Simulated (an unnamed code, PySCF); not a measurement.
# C2H7ClSi at 13 levels of theory: results, times and hardware

C2H7ClSi has 11 atoms, and is taken here as neutral and with spin multiplicity 1. A run at the CCSD(T)/def2-TZVPP level (244 basis functions) needed 15 s in the unnamed code, on 8 threads of an Intel Xeon 6975P-C (Granite Rapids).

Neighbour distances include: Si–Cl 2.06 Å, Si–C 1.86 Å, C–C 1.53 Å, Si–H 1.48 Å. The geometry need not be a minimum. Single points, run with the unnamed code. Each run used 8 threads of an Intel Xeon 6975P-C (Granite Rapids).

| Method | Basis | Energy (hartree) | Correlation energy (hartree) | HOMO–LUMO gap (eV) | Wall time | Notes |
| --- | --- | --- | --- | --- | --- | --- |
| LDA | def2-TZVPP (244 functions) | −826.79522 | – | – | 0.55 s |  |
| PBE-D4 | def2-TZVPP (244 functions) | −829.77409 | – | – | 0.75 s |  |
| B97M-V | def2-TZVPP (244 functions) | −830.03755 | – | – | 2.2 s |  |
| r²SCAN-D4 | def2-TZVPP (244 functions) | −830.12039 | – | – | 1.1 s |  |
| B3LYP-D4 | def2-TZVPP (244 functions) | −830.28441 | – | – | 0.90 s |  |
| PBE0-D4 | def2-TZVPP (244 functions) | −829.85951 | – | 8.76 | 1.0 s |  |
| ωB97M-V | def2-TZVPP (244 functions) | −830.12826 | – | – | 2.6 s |  |
| B2PLYP | def2-TZVPP (244 functions) | −829.89622 | – | – | 2.1 s | 12 frozen orbitals |
| MP2 | def2-QZVPP (464 functions) | −829.10601 | −0.72164 | – | 7.0 s | 12 frozen orbitals |
| RPA@PBE | def2-TZVPP (244 functions) | −829.47629 | −1.16393 | – | 1.4 s | 12 frozen orbitals |
| CCSD(T) | def2-TZVPP (244 functions) | −829.11406 | −0.75545 | – | 15 s | 12 frozen orbitals |

With matching settings and hardware, B2PLYP/def2-TZVPP took about as long as B97M-V/def2-TZVPP, RPA@PBE/def2-TZVPP about 0.67 times as long and CCSD(T)/def2-TZVPP about 6.7 times as long. A ratio under one can come from fewer iterations or a quieter host. No ratio to B97M-V/def2-TZVPP is drawn for B3LYP-D4/def2-TZVPP or MP2/def2-QZVPP, because of different settings or a very short run.

Neighbour distances include: Si–Cl 2.06 Å, Si–C 1.86 Å, C–C 1.53 Å, Si–H 1.48 Å. NMR calculations, run with PySCF 2.14.0 (with in-house routines). Settings: pcSseg-2 (256 functions); density fitting. Hardware for each run: 1 thread of an Intel Xeon 6975P-C (Granite Rapids).

| Method | Mean C shielding (ppm) | Mean H shielding (ppm) | HOMO–LUMO gap (eV) |
| --- | --- | --- | --- |
| KT3 | 171.9 | 29.41 | 6.55 |
| ωB97X-D | 177.2 | 29.48 | 12.20 |

At the same numerical settings on the same kind of machine, ωB97X-D took about as long as KT3.

The CCSD(T)/def2-TZVPP run was launched with `dft run in.yaml --threads 8 --pin off --events-out ev --progress --plain --max-ram 19148MiB`.

Each time is the wall time of a single run on a shared host, where other jobs can slow it. The times of the unnamed code are those of a development build of December 2026. Unless noted, its times include a search for a lower state from other starts. Results belong to these settings; their convergence is not shown here.
